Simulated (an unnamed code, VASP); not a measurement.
Ba2ZnSe3: results and run times by method

The system is a periodic cell of composition Ba2ZnSe3. A relaxation of cell and atoms at the r²SCAN+rVV10 level (6 atoms, 6×6×2 k mesh) finished in 1.9 h in VASP, with 1 MPI rank on an Intel Xeon.

Starting cell: 6 atoms, edges of 4.254, 4.252 and 11.062 Å, angles of 90°, 100.9° and 90°, 32.75 Å³ per atom. Relaxation of cell and atoms, computed with VASP 6.6.1. Settings: plane waves to 550 eV with PAW (Ba_sv, Se, Zn); a 6×6×2 k mesh; no spin polarisation. r²SCAN+rVV10 took 1.9 h with 1 MPI rank on an Intel Xeon. Result: relaxed volume 33.89 Å³/atom, gap 1.92 eV.

The time of r²SCAN+rVV10 includes a first relaxation with PBE, which took 16 min.

Starting cell: 6 atoms, edges of 4.870, 4.276 and 8.643 Å, angles of 90°, 90.1° and 90°, 30.00 Å³ per atom. Relaxation of cell and atoms, run with the unnamed code. Settings: plane waves to 420 eV with PAW; a 4×6×4 k mesh; no spin polarisation; PBEsol. Result: relaxed volume 32.75 Å³/atom, gap 1.56 eV.

Each step of the r²SCAN+rVV10 run was launched with:
    mpirun -np 1 vasp_std > vasp.out

Each time is the wall time of a single run on a host shared with other jobs, which makes it rough. Gaps are read on the k mesh, which can miss the band edges. The results hold for the settings shown, and need not be converged.
